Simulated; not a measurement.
# CH3BGa at 2 levels of theory: results, times and hardware

CH3BGa (SMILES B[C]#[Ga-2].[H+]) has 6 atoms, and is taken here with a charge of −1 and with spin multiplicity 1. A run at the r²SCAN-D4/def2-SVPD level (102 basis functions) finished in 4.8 s, on 1 thread of an Arm Neoverse N1.

Neighbour distances: Ga–C 1.95 Å, B–C 1.47 Å, B–H 1.20 Å. No bond of normal length joins CH2BGa and H, which come within 2.10 Å. Single points, run with an electronic-structure code. Each run used 1 thread of an Arm Neoverse N1.

| Method | Basis | Energy (hartree) | Wall time | Notes |
| --- | --- | --- | --- | --- |
| r²SCAN-D4 | def2-SVPD (102 functions) | −1989.15536 | 4.8 s | no search from other starts |
| HF | STO-3G (31 functions) | −1963.99913 | 0.50 s |  |

No ratio is drawn from the two times, since the runs differ in settings.

The r²SCAN-D4/def2-SVPD run was launched with `dft run input.yaml --threads 1 --pin off --max-ram 2610MiB --events-out events.jsonl --progress --plain --runs-dir runs`.

Times are wall-clock times, each measured once on a shared host, where other jobs can slow it. The program was a development build of December 2026, and later builds may differ in speed. Unless noted, its times include a search for a lower state from other starts. Results belong to these settings; their convergence is not shown here.
